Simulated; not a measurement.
# How long does r²SCAN take for CH3NSi?

CH3NSi (SMILES C=N[SiH]) has 6 atoms, and is taken here as neutral and with spin multiplicity 3, which need not be its ground state. A run at the r²SCAN-D4/def2-SVP level (61 basis functions) needed 0.86 s, on 2 threads of an Intel Xeon Platinum 8488C (Sapphire Rapids).

Neighbour distances: Si–N 1.65 Å, C–N 1.30 Å, Si–H 1.47 Å, C–H 1.08 Å. Single points, computed with an electronic-structure code. Settings: unrestricted. Hardware for each run: 2 threads of an Intel Xeon Platinum 8488C (Sapphire Rapids).

| Method | Basis | Energy (hartree) | Wall time | Notes |
| --- | --- | --- | --- | --- |
| r²SCAN-D4 | def2-SVP (61 functions) | −383.79498 | 0.86 s | no search from other starts |
| HF | STO-3G (22 functions) | −378.35511 | 0.10 s |  |

No cost ratio is given, since the runs differ in settings. ⟨S²⟩ of the unrestricted determinant reaches 2.33, against 2.00 for a pure spin state.

The r²SCAN-D4/def2-SVP run was launched with `dft run input.yaml --threads 2 --pin off --max-ram 4350MiB --events-out events.jsonl --progress --plain --runs-dir runs`.

Times are wall-clock times, each measured once on a host shared with other jobs, which makes it rough. The program was a development build of December 2026, and later builds may differ in speed. Unless noted, its times include a search for a lower state from other starts. The results hold for the settings shown, and need not be converged.
